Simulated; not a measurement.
# C2H6FGaS at 3 levels of theory: results, times and hardware

C2H6FGaS has 11 atoms, and is taken here with a charge of +1 and with spin multiplicity 2. A run at the RPA@r²SCAN/def2-TZVP level (214 basis functions) finished in 24 s, on 4 threads of an Arm Neoverse V2.

Neighbour distances include: Ga–F 1.77 Å, Ga–C 1.95 to 1.96 Å, C–S 1.83 Å, S–H 1.34 Å. Single points with forces, run with an electronic-structure code. Settings: unrestricted. Each one ran with 4 threads of an Arm Neoverse V2.

| Method | Basis | Energy (hartree) | Wall time | Notes |
| --- | --- | --- | --- | --- |
| BLYP-D3(BJ) | 6-31G* (104 functions) | −2502.17002 | 5.5 s |  |
| revPBE0-D3(BJ)-ATM | STO-3G (48 functions) | −2488.62008 | 3.0 s | scalar-relativistic |

No ratio is drawn from the two times, since the runs differ in settings.

Another geometry was used too. Neighbour distances include: Ga–F 1.79 Å, Ga–C 1.91 to 2.03 Å, C–S 1.82 Å, S–H 1.42 Å. The geometry need not be a minimum. Single point, run with an electronic-structure code. Settings: def2-TZVP (214 functions); restricted open-shell; scalar-relativistic. RPA@r²SCAN (17 frozen orbitals) took 24 s on 4 threads of an Arm Neoverse V2. Result: energy −2516.82197 hartree, correlation energy −1.51902 hartree.

The RPA@r²SCAN/def2-TZVP run was launched with `dft run in.yaml --threads 4 --pin off --events-out ev --progress --plain --max-ram 10444MiB`.

Each time is the wall time of a single run on a shared host, where other jobs can slow it. The program was a development build of December 2026, and later builds may differ in speed. Unless noted, its times include a search for a lower state from other starts. The results hold for the settings shown, and need not be converged.
